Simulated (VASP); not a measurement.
# The cost of calculations on CmRu

The system is a periodic cell of composition CmRu. A run at the r²SCAN level (4 atoms, 10×10×5 k mesh) needed 76 min in VASP, with 1 MPI rank on an Intel Xeon.

Cell: 4 atoms, edges of 3.415, 4.860 and 6.873 Å, angles of 45°, 90° and 90°, 20.16 Å³ per atom. Single points with forces, stress and populations, computed with VASP 6.6.1. Settings: a 10×10×5 k mesh; spin-polarised. Each one ran with 1 MPI rank on an Intel Xeon.

| Method | Basis | Gap (eV) | Pressure (GPa) | Wall time | Notes |
| --- | --- | --- | --- | --- | --- |
| LDA | PAW (Cm, Ru_pv), 500 eV | none | −11.2 | 18 min |  |
| PBE | PAW (Cm, Ru_pv), 500 eV | none | −0.3 | 19 min |  |
| r²SCAN | PAW (Cm, Ru_pv), 800 eV | none | −0.6 | 76 min | also fields on a grid |

No ratio to PBE is drawn for r²SCAN, since the runs differ in settings. The time of r²SCAN includes a first step with PBE, which took 33 min.

Each step of the r²SCAN run was launched with `mpirun -np 1 vasp_std > vasp.out`.

Each time is the wall time of a single run on a host shared with other jobs, which makes it rough. Some runs may not have reached the lowest state. Results belong to these settings; their convergence is not shown here.
